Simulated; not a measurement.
# CH4OSSi: results and run times by method

CH4OSSi (SMILES O[SiH]1CS1) has 8 atoms, and is taken here as neutral and with spin multiplicity 3, which need not be its ground state. A run at the CAM-B3LYP-D3(BJ)-ATM/cc-pVTZ level (184 basis functions) needed 26 s, on 2 threads of an Arm Neoverse V2.

Neighbour distances include: Si–S 2.08 Å, Si–O 1.63 Å, C–S 1.89 Å, Si–C 1.83 Å. Single point with forces, run with an electronic-structure code. Settings: def2-mTZVPP (117 functions); restricted open-shell. B97M-V took 80 s on 2 threads of an Arm Neoverse V2. Result: energy −803.13529 hartree, dipole 0.89 D.

Another geometry was used too. Neighbour distances include: Si–S 2.33 Å, Si–O 1.83 Å, C–S 2.11 Å, Si–C 2.05 Å. The geometry need not be a minimum. Single point with forces, computed with an electronic-structure code. Settings: cc-pVTZ (184 functions); unrestricted. CAM-B3LYP-D3(BJ)-ATM took 26 s on 2 threads of an Arm Neoverse V2. Result: energy −803.29103 hartree, dipole 0.60 D.

The CAM-B3LYP-D3(BJ)-ATM/cc-pVTZ run was launched with `dft run in.yaml --threads 2 --pin off --events-out ev --progress --plain --max-ram 4352MiB`.

Times are wall-clock times, each measured once on a host shared with other jobs, which makes it rough. The program was a development build of December 2026, and later builds may differ in speed. Unless noted, its times include a search for a lower state from other starts. Results belong to these settings; their convergence is not shown here.
